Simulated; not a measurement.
# Timings for CHFINaSi: r²SCAN and PBE0

CHFINaSi has 6 atoms, and is taken here as neutral and with spin multiplicity 3, which need not be its ground state. A run at the PBE0/def2-TZVPD level (223 basis functions) took 75 s, on 1 thread of an Arm Neoverse V1. Every run below took under five minutes.

Neighbour distances include: Na–I 2.95 Å, C–I 2.19 Å, Na–Si 2.89 Å, Si–F 1.75 Å. Single point, computed with an electronic-structure code. Settings: def2-TZVPD (223 functions); unrestricted; core potential. PBE0 took 75 s on 1 thread of an Arm Neoverse V1. Result: energy −887.72064 hartree.

Another geometry was used too. Neighbour distances include: Na–I 3.07 Å, C–I 2.22 Å, Na–Si 2.72 Å, Si–F 1.74 Å. Single point, run with an electronic-structure code. Settings: def2-SVP (92 functions); unrestricted; no search from other starts; core potential. r²SCAN-D4 took 12 s on 1 thread of an Arm Neoverse V1. Result: energy −887.74473 hartree.

The PBE0/def2-TZVPD run was launched with `dft run input.yaml --threads 1 --pin off --max-ram 2610MiB --events-out events.jsonl --progress --plain --runs-dir runs`.

Each time is the wall time of a single run on a host shared with other jobs, which makes it rough. The times of the program are those of a development build of December 2026. Unless noted, its times include a search for a lower state from other starts. The results hold for the settings shown, and need not be converged.
